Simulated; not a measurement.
How long does HSE06 take for C4H14InN?

C4H14InN has 20 atoms, and is taken here with a charge of +1 and with spin multiplicity 2. A run at the HSE06-D4/def2-TZVP level (289 basis functions) needed 64 s, on 4 threads of an Arm Neoverse V1, building on an earlier run.

Neighbour distances include: In–N 2.42 Å, In–C 2.19 Å, C–N 1.47 Å, N–H 1.02 Å. Single points, computed with an electronic-structure code. Settings: def2-TZVP (289 functions); unrestricted; no search from other starts; core potential. Each one ran with 4 threads of an Arm Neoverse V1.

Method    Energy (hartree)  Wall time  Notes
PBE-D4    −405.22732        9.0 s      started from an earlier run
HSE06-D4  −405.24043        64 s       started from an earlier run
PBE0-D4   −405.25577        45 s

No ratio to PBE-D4 is drawn for HSE06-D4 or PBE0-D4, because of different settings or a start from an earlier run.

The HSE06-D4 run was launched with:
    dft run in.yaml --threads 4 --pin off --events-out ev --progress --plain --max-ram 4787MiB

Times are wall-clock times, each measured once on a host shared with other jobs, which makes it rough. The program was a development build of December 2026, and later builds may differ in speed. The results hold for the settings shown, and need not be converged.
